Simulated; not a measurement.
# How long does CCSD(T) take for C2H6AlNO?

C2H6AlNO has 11 atoms, and is taken here as neutral and with spin multiplicity 1. A run at the CCSD(T)/def2-TZVPP level (250 basis functions) took 2.2 min, on 4 threads of an Arm Neoverse V2. Every run below took under five minutes.

Neighbour distances include: Al–N 1.77 Å, Al–C 1.95 to 2.36 Å, C–O 1.42 Å, C–N 1.46 Å. Single points, run with an electronic-structure code. Each run used 4 threads of an Arm Neoverse V2.

| Method | Basis | Energy (hartree) | Correlation energy (hartree) | HOMO–LUMO gap (eV) | Dipole (D) | Wall time | Notes |
| --- | --- | --- | --- | --- | --- | --- | --- |
| BLYP-D4 | def2-TZVPP (250 functions) | −452.27235 | – | 4.40 | – | 1.9 s |  |
| revPBE-D4 | def2-TZVPP (250 functions) | −452.22980 | – | 4.45 | – | 2.0 s |  |
| B97M-V | def2-TZVPP (250 functions) | −452.23809 | – | 4.86 | – | 9.5 s |  |
| r²SCAN-D4 | def2-TZVPP (250 functions) | −452.18354 | – | 4.98 | 1.65 | 4.9 s | also forces |
| HSE06-D4 | def2-TZVPP (250 functions) | −451.95985 | – | 5.67 | – | 3.1 s |  |
| LC-ωPBE | def2-TZVPP (250 functions) | −452.11364 | – | 11.16 | – | 2.6 s |  |
| PBE0-D4 | def2-TZVPP (250 functions) | −451.97719 | – | 6.43 | – | 2.8 s |  |
| B2PLYP | def2-TZVPP (250 functions) | −452.04241 | – | – | – | 5.5 s | 9 frozen orbitals |
| MP2 | def2-QZVPP (478 functions) | −451.49237 | −0.92715 | – | – | 22 s | 9 frozen orbitals |
| RPA@PBE | def2-TZVPP (250 functions) | −451.88647 | −1.39472 | – | – | 7.0 s | 9 frozen orbitals |
| CCSD(T) | def2-TZVPP (250 functions) | −451.48085 | −0.93260 | – | – | 2.2 min | 9 frozen orbitals |

With matching settings and hardware, B2PLYP/def2-TZVPP took about 2.9 times as long as BLYP-D4/def2-TZVPP, RPA@PBE/def2-TZVPP about 3.7 times and CCSD(T)/def2-TZVPP about 68 times. No ratio to BLYP-D4/def2-TZVPP is drawn for r²SCAN-D4/def2-TZVPP or MP2/def2-QZVPP, since the runs differ in settings.

The CCSD(T)/def2-TZVPP run was launched with `dft run in.yaml --threads 4 --pin off --events-out ev --progress --plain --max-ram 10444MiB`.

Times are wall-clock times, each measured once on a shared host, where other jobs can slow it. The program was a development build of December 2026, and later builds may differ in speed. Unless noted, its times include a search for a lower state from other starts. Results belong to these settings; their convergence is not shown here.
